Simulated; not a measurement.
# Timings for GeSiH3OF: r²SCAN, CCSD(T) and more

GeSiH3OF (SMILES F[SiH2][O][GeH]) has 7 atoms, and is taken here as neutral and with spin multiplicity 1. A run at the CCSD(T)/def2-SVP level (93 basis functions) finished in 4.2 s, on 2 threads of an Intel Xeon 6975P-C (Granite Rapids). Every run below took under ten seconds.

Neighbour distances include: Ge–O 1.80 Å, Si–F 1.62 Å, Si–O 1.65 Å, Ge–H 1.62 Å. Single points, computed with an electronic-structure code. Hardware for each run: 2 threads of an Intel Xeon 6975P-C (Granite Rapids).
- PBE0 (def2-TZVPD, 204 functions; also forces): 4.2 s; energy −2542.99733 hartree, HOMO–LUMO gap 4.45 eV, dipole 1.74 D
- MP2 (def2-TZVPP, 194 functions; 16 frozen orbitals): 3.3 s; energy −2541.39353 hartree, correlation energy −0.83563 hartree
- CCSD(T) (def2-SVP, 93 functions; 16 frozen orbitals): 4.2 s; energy −2540.66685 hartree, correlation energy −0.71337 hartree

No ratio to PBE0/def2-TZVPD is drawn for MP2/def2-TZVPP or CCSD(T)/def2-SVP, since the runs differ in settings.

Another geometry was used too. Neighbour distances include: Ge–O 1.76 Å, Si–F 1.60 Å, Si–O 1.62 Å, Ge–H 1.68 Å. Single point, run with an electronic-structure code. Settings: def2-SVP (93 functions); no search from other starts. r²SCAN-D4 took 0.99 s on 2 threads of an Intel Xeon 6975P-C (Granite Rapids). Result: energy −2542.84837 hartree, HOMO–LUMO gap 2.75 eV.

The CCSD(T)/def2-SVP run was launched with `dft run input.yaml --threads 2 --pin off --max-ram 5220MiB --events-out events.jsonl --progress --plain --runs-dir runs`.

Each time is the wall time of a single run on a shared host, where other jobs can slow it. The times of the program are those of a development build of December 2026. Unless noted, its times include a search for a lower state from other starts. The results hold for the settings shown, and need not be converged.
